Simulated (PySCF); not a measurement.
# C4H5ClSeSi: results and run times by method

C4H5ClSeSi (SMILES [SiH3]c1c[se]c(Cl)c1) has 12 atoms, and is taken here as neutral and with spin multiplicity 1. A run at the B3LYP/def2-SVP level (149 basis functions) took 12 s in PySCF, on 1 thread of an Intel Xeon Platinum 8259CL (Cascade Lake). Every run below took under a minute.

Neighbour distances include: C–Se 1.86 to 1.87 Å, C–Cl 1.71 Å, Si–C 1.88 Å, C–C 1.36 to 1.42 Å. Single point, run with PySCF 2.14.0 (with in-house routines). Settings: def2-SVP (149 functions); density fitting; continuum solvent, chloroform. B3LYP took 12 s on 1 thread of an Intel Xeon Platinum 8259CL (Cascade Lake). Result: energy −3306.07360 hartree, HOMO–LUMO gap 5.49 eV, dipole 1.25 D.

The geometry is the same as above. NMR calculation, run with PySCF 2.14.0 (with in-house routines). Settings: pcSseg-1 (182 functions); density fitting; continuum solvent, chloroform. KT3 took 29 s on 1 thread of an Intel Xeon Platinum 8259CL (Cascade Lake). Result: mean C shielding 52.1 ppm, mean H shielding 26.20 ppm, HOMO–LUMO gap 4.05 eV.

Each time is the wall time of a single run on a host shared with other jobs, which makes it rough. Results belong to these settings; their convergence is not shown here.
